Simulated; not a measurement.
# The cost of calculations on BaGaSiCl

The system is a crystal of composition BaGaSiCl. A run at the r²SCAN level (8 atoms, 8×8×4 k mesh) took 2.2 min, on 1 thread of an Arm Neoverse N1.

Cell: 8 atoms, space group P4/nmm, edges of 4.144, 4.144 and 11.966 Å, angles of 90°, 25.68 Å³ per atom. Single points with forces and stress, run with an electronic-structure code. Settings: no spin polarisation. Each one ran with 1 thread of an Arm Neoverse N1.
- PBE (plane waves to 420 eV with PAW; 6×6×2 mesh): 32 s; no gap, pressure 0.0 GPa, largest force 0.036 eV/Å
- r²SCAN (plane waves to 500 eV with PAW; 8×8×4 mesh): 2.2 min; no gap, pressure −1.0 GPa, largest force 0.328 eV/Å

No ratio is drawn from the two times, since the runs differ in settings.

The r²SCAN run was launched with `dft run input.yaml --threads 1 --pin off --max-ram 2560MiB --backend cpu --events-out ev --progress --plain --runs-dir out`.

Each time is the wall time of a single run on a shared host, where other jobs can slow it. The times of the program are those of a development build of December 2026. Results belong to these settings; their convergence is not shown here.
